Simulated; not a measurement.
# The cost of calculations on CHBOSe

CHBOSe has 5 atoms, and is taken here as neutral and with spin multiplicity 1. A run at the CCSD(T)/def2-TZVPP level (155 basis functions) took 44 s, on 2 threads of an Arm Neoverse V1. Every run below took under a minute.

Neighbour distances include: C–Se 1.73 Å, C–O 1.41 Å, B–O 1.36 Å, B–C 1.48 Å. Single points, run with an electronic-structure code. Settings: def2-TZVPP (155 functions). Each run used 2 threads of an Arm Neoverse V1.
- PBE-D4: 1.8 s; energy −2539.83016 hartree
- r²SCAN-D4: 4.2 s; energy −2540.26171 hartree
- B3LYP-D4: 2.7 s; energy −2540.39068 hartree
- PBE0-D4: 2.6 s; energy −2539.90158 hartree, HOMO–LUMO gap 3.81 eV
- ωB97M-V: 9.0 s; energy −2540.16899 hartree
- CCSD(T) (12 frozen orbitals): 44 s; energy −2538.62914 hartree, correlation energy −0.78633 hartree

With matching settings and hardware, r²SCAN-D4 took about 2.3 times as long as PBE-D4, ωB97M-V about 5.0 times and CCSD(T) about 24 times.

The CCSD(T) run was launched with `dft run in.yaml --threads 2 --pin off --events-out ev --progress --plain --max-ram 4352MiB`.

Each time is the wall time of a single run on a host shared with other jobs, which makes it rough. The program was a development build of December 2026, and later builds may differ in speed. Unless noted, its times include a search for a lower state from other starts. The results hold for the settings shown, and need not be converged.
